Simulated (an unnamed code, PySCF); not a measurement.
The cost of calculations on CH4BF2Ga

CH4BF2Ga (SMILES B[CH](F)[GaH][F]) has 9 atoms, and is taken here as neutral and with spin multiplicity 1. A run at the G₀W₀@BP86/def2-SVPD level (156 basis functions) took 59 s in PySCF, on 1 thread of an Arm Neoverse V1.

Neighbour distances include: Ga–F 1.75 Å, Ga–C 2.08 Å, C–F 1.42 Å, B–C 1.52 Å. Single point, run with PySCF 2.14.0. Settings: def2-SVPD (156 functions). G₀W₀@BP86 took 59 s on 1 thread of an Arm Neoverse V1. Result: HOMO–LUMO gap 9.42 eV.

The GW gap is that between quasiparticle levels.

The starting geometry is the same as above. Geometry optimisation, run with the unnamed code. Settings: def2-TZVP (196 functions), PBE0-D4. Result: energy −2189.49752 hartree, dipole 1.02 D.

The G₀W₀@BP86/def2-SVPD run was launched with:
    OMP_NUM_THREADS=1 python calc.py

Each time is the wall time of a single run on a host shared with other jobs, which makes it rough. Results belong to these settings; their convergence is not shown here.
